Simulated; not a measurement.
# Si2PH6: results and run times by method

Si2PH6 (SMILES [SiH2][SiH2]P) has 9 atoms, and is taken here as neutral and with spin multiplicity 2. A run at the r²SCAN-D4/def2-SVP level (84 basis functions) took 2.5 s, on 2 threads of an Arm Neoverse V1.

Neighbour distances: Si–P 2.25 Å, Si–Si 2.28 Å, P–H 1.38 Å, Si–H 1.46 to 1.48 Å. Single points, run with an electronic-structure code. Settings: unrestricted. Each one ran with 2 threads of an Arm Neoverse V1.

| Method | Basis | Energy (hartree) | Wall time | Notes |
| --- | --- | --- | --- | --- |
| r²SCAN-D4 | def2-SVP (84 functions) | −923.51624 | 2.5 s | no search from other starts |
| HF | STO-3G (33 functions) | −911.56764 | 0.14 s |  |

No ratio is drawn from the two times, since the runs differ in settings.

The r²SCAN-D4/def2-SVP run was launched with `dft run input.yaml --threads 2 --pin off --max-ram 4350MiB --events-out events.jsonl --progress --plain --runs-dir runs`.

Times are wall-clock times, each measured once on a host shared with other jobs, which makes it rough. The program was a development build of December 2026, and later builds may differ in speed. Unless noted, its times include a search for a lower state from other starts. Results belong to these settings; their convergence is not shown here.
